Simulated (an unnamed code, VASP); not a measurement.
# The cost of calculations on CdZn3Se4

The system is a crystal of composition CdZn3Se4. A relaxation of cell and atoms at the r²SCAN+rVV10 level (8 atoms, 4×6×4 k mesh) needed 50 s in the unnamed code, on 4 threads of an AMD EPYC 9R45 (Zen 5).

Starting cell: 8 atoms, space group Pm, edges of 6.660, 4.044 and 7.043 Å, angles of 90°, 90.1° and 90°, 23.71 Å³ per atom. Relaxation of cell and atoms, computed with the unnamed code. Settings: plane waves to 500 eV with PAW; a 4×6×4 k mesh; no spin polarisation. r²SCAN+rVV10 took 50 s on 4 threads of an AMD EPYC 9R45 (Zen 5). Result: relaxed volume 23.84 Å³/atom, gap 1.54 eV.

The cell is the same as at the start above. Single point with forces, stress and fields on a grid, computed with VASP 6.6.1. Settings: plane waves to 500 eV with PAW (Cd, Se, Zn); a 4×6×4 k mesh; no spin polarisation; PBEsol. Result: gap 0.93 eV, pressure 0.3 GPa, largest force 0.023 eV/Å.

A busy host probably lengthened the run of PBEsol.

The r²SCAN+rVV10 run was launched with `dft run input.yaml --threads 4 --pin off --max-ram 4608MiB --backend cpu --events-out ev --progress --plain --runs-dir out`.

Each time is the wall time of a single run on a host shared with other jobs, which makes it rough. The unnamed code was a development build of December 2026, and later builds may differ in speed. Gaps are read on the k mesh, which can miss the band edges. The results hold for the settings shown, and need not be converged.
